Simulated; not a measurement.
# CH6GeO3 at 12 levels of theory: results, times and hardware

CH6GeO3 (SMILES C[O][GeH]([OH])[OH]) has 11 atoms, and is taken here as neutral and with spin multiplicity 1. A run at the CCSD(T)/def2-TZVPP level (256 basis functions) took 6.3 min, on 4 threads of an Arm Neoverse V1. Every run below took under ten minutes.

Neighbour distances include: Ge–O 1.76 to 1.77 Å, C–O 1.41 Å, Ge–H 1.53 Å, O–H 0.96 Å. Single points, computed with an electronic-structure code. Each one ran with 4 threads of an Arm Neoverse V1.

| Method | Basis | Energy (hartree) | Correlation energy (hartree) | HOMO–LUMO gap (eV) | Dipole (D) | Wall time | Notes |
| --- | --- | --- | --- | --- | --- | --- | --- |
| LDA | def2-TZVPP (256 functions) | −2339.41899 | – | 5.91 | – | 1.6 s |  |
| revPBE-D4 | def2-TZVPP (256 functions) | −2344.34808 | – | 6.02 | – | 2.5 s |  |
| B97M-V | def2-TZVPP (256 functions) | −2344.12174 | – | 6.71 | – | 12 s |  |
| r²SCAN-D4 | def2-TZVPP (256 functions) | −2344.43857 | – | 6.85 | 1.50 | 6.0 s | also forces |
| HF | def2-mTZVP (145 functions) | −2341.47611 | – | – | 1.68 | 1.7 s | also forces |
| BHLYP-D4 | def2-TZVPP (256 functions) | −2344.43134 | – | 11.01 | – | 4.1 s |  |
| HSE06-D4 | def2-TZVPP (256 functions) | −2344.01965 | – | 7.83 | – | 4.0 s |  |
| PBE0-D4 | def2-TZVPP (256 functions) | −2344.03188 | – | 8.61 | – | 3.7 s |  |
| B2PLYP | def2-TZVPP (256 functions) | −2344.03272 | – | – | – | 7.0 s | 13 frozen orbitals |
| MP2 | def2-QZVPP (497 functions) | −2343.05081 | −1.48345 | – | – | 32 s | 13 frozen orbitals |
| RPA@PBE | def2-TZVPP (256 functions) | −2343.21202 | −1.77962 | – | – | 7.0 s | 13 frozen orbitals |
| CCSD(T) | def2-TZVPP (256 functions) | −2342.72123 | −1.20931 | – | – | 6.3 min | 13 frozen orbitals |

With matching settings and hardware, B2PLYP/def2-TZVPP took about 4.5 times as long as LDA/def2-TZVPP, RPA@PBE/def2-TZVPP about 4.5 times and CCSD(T)/def2-TZVPP about 250 times. No ratio to LDA/def2-TZVPP is drawn for r²SCAN-D4/def2-TZVPP or MP2/def2-QZVPP, since the runs differ in settings.

The CCSD(T)/def2-TZVPP run was launched with `dft run in.yaml --threads 4 --pin off --events-out ev --progress --plain --max-ram 10444MiB`.

Each time is the wall time of a single run on a shared host, where other jobs can slow it. The times of the program are those of a development build of December 2026. Unless noted, its times include a search for a lower state from other starts. Results belong to these settings; their convergence is not shown here.
